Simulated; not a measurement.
# CaMg30O32 at 2 levels of theory: results, times and hardware

The system is a supercell of composition CaMg30O32. A run at the HSE06 level (63 atoms, 1×1×1 shifted k mesh) needed 19 s, on one NVIDIA GB200 GPU and 8 threads of an Arm Neoverse V2. Every run below took under a minute.

Cell: 63 atoms, edges of 8.429 Å, angles of 90°, 9.51 Å³ per atom. Single point with forces, populations and analysis of states, computed with an electronic-structure code. Settings: plane waves to 420 eV with PAW; a 1×1×1 shifted k mesh; spin-polarised; symmetry off. HSE06 took 19 s on one NVIDIA GB200 GPU and 8 threads of an Arm Neoverse V2. Result: gap 0.51 eV, largest force 0.259 eV/Å, net moment 2.00 μB.

At one k point in this cell, the results of HSE06 may be off.

Starting cell: 63 atoms, edges of 8.429 Å, angles of 90°, 9.51 Å³ per atom. Its atoms' positions may differ from those above. Relaxation of the atoms, run with an electronic-structure code. Further output: populations. Settings: plane waves to 420 eV with PAW; a 1×1×1 shifted k mesh; spin-polarised; symmetry off. PBEsol took 5.2 s on one NVIDIA GB200 GPU and 8 threads of an Arm Neoverse V2. Result: gap 0.15 eV, net moment 2.00 μB.

The HSE06 run was launched with `dft run in.yaml --threads 8 --pin off --max-ram 118750MiB --runs-dir r --events-out ev --progress --plain --backend cuda --devices 0, --max-vram 170GiB`.

Times are wall-clock times, each measured once on a shared host, where other jobs can slow it. Other jobs may have used the GPU too. The times of the program are those of a development build of December 2026. With spin, its times can include a search for a lower state. Gaps lie between the cell's highest filled and lowest empty level on the k mesh. The 1×1×1 mesh is coarse, and a denser one would cost more. The results hold for the settings shown, and need not be converged.
